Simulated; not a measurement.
# Timings for Zn6O5: PBE, PBE0 and more

Zn6O5 has 11 atoms, and is taken here with a charge of −1 and with spin multiplicity 2. A run at the PBE0-D4/def2-SVP level (256 basis functions) finished in 15 s, on 4 threads of an Intel Xeon 6975P-C (Granite Rapids). Every run below took under a minute.

Neighbour distances: Zn–Zn 2.31 to 3.05 Å, Zn–O 1.76 to 1.78 Å. Single points, computed with an electronic-structure code. Settings: def2-SVP (256 functions); unrestricted; no search from other starts. Hardware for each run: 4 threads of an Intel Xeon 6975P-C (Granite Rapids).
- PBE-D4 (started from an earlier run): 6.0 s; energy −11048.86063 hartree
- B97M-V (started from an earlier run): 22 s; energy −11048.60623 hartree
- PBE0-D4: 15 s; energy −11048.97383 hartree

No ratio to PBE-D4 is drawn for B97M-V or PBE0-D4, because of different settings or a start from an earlier run. The highest filled level lies above zero in at least one run, where the extra charge is then held only by the finite basis.

The PBE0-D4 run was launched with `dft run in.yaml --threads 4 --pin off --events-out ev --progress --plain --max-ram 6963MiB`.

Times are wall-clock times, each measured once on a host shared with other jobs, which makes it rough. The program was a development build of December 2026, and later builds may differ in speed. Results belong to these settings; their convergence is not shown here.
